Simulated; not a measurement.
# How long does r²SCAN take for Zr2O?

The system is a crystal of composition Zr2O. A run at the r²SCAN level (6 atoms, 6×6×10 k mesh) took 35 s, on 1 thread of an Intel Xeon Platinum 8375C (Ice Lake). Every run below took under five minutes.

Starting cell: 6 atoms, space group Pnnm, edges of 5.170, 5.742 and 3.225 Å, angles of 90°, 15.96 Å³ per atom. Relaxation of cell and atoms, run with an electronic-structure code. Settings: plane waves to 420 eV with PAW; a 6×6×10 k mesh; no spin polarisation. PBE took 99 s on 1 thread of an Intel Xeon Platinum 8375C (Ice Lake). Result: relaxed volume 15.99 Å³/atom, no gap.

Another cell: 6 atoms, space group Pnnm, edges of 5.180, 5.749 and 3.222 Å, angles of 90°, 15.99 Å³ per atom. Single point with forces and stress, computed with an electronic-structure code. Settings: plane waves to 500 eV with PAW; a 6×6×10 k mesh; no spin polarisation. r²SCAN took 35 s on 1 thread of an Intel Xeon Platinum 8375C (Ice Lake). Result: no gap, pressure −1.1 GPa, largest force 0.034 eV/Å.

The r²SCAN run was launched with `dft run input.yaml --threads 1 --pin off --max-ram 2560MiB --backend cpu --events-out ev --progress --plain --runs-dir out`.

Times are wall-clock times, each measured once on a shared host, where other jobs can slow it. The program was a development build of December 2026, and later builds may differ in speed. The results hold for the settings shown, and need not be converged.
